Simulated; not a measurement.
# C3H7Cl3OTi at 3 levels of theory: results, times and hardware

C3H7Cl3OTi has 15 atoms, and is taken here as neutral and with spin multiplicity 3, which need not be its ground state. A run at the PBE0-D4/def2-TZVP level (322 basis functions) finished in 76 s, on 4 threads of an Arm Neoverse V1.

Neighbour distances include: Ti–Cl 2.19 to 2.20 Å, Ti–O 1.73 Å, C–O 1.43 Å, C–C 1.52 Å. Single points, computed with an electronic-structure code. Settings: def2-TZVP (322 functions); unrestricted; no search from other starts. Hardware for each run: 4 threads of an Arm Neoverse V1.

| Method | Energy (hartree) | Wall time | Notes |
| --- | --- | --- | --- |
| PBE-D4 | −2423.07585 | 41 s | started from an earlier run |
| r²SCAN-D4 | −2423.86359 | 98 s | started from an earlier run |
| PBE0-D4 | −2423.20206 | 76 s |  |

No ratio to PBE-D4 is drawn for r²SCAN-D4 or PBE0-D4, because of different settings or a start from an earlier run.

The PBE0-D4 run was launched with `dft run in.yaml --threads 4 --pin off --events-out ev --progress --plain --max-ram 4787MiB`.

Each time is the wall time of a single run on a shared host, where other jobs can slow it. The times of the program are those of a development build of December 2026. The results hold for the settings shown, and need not be converged.
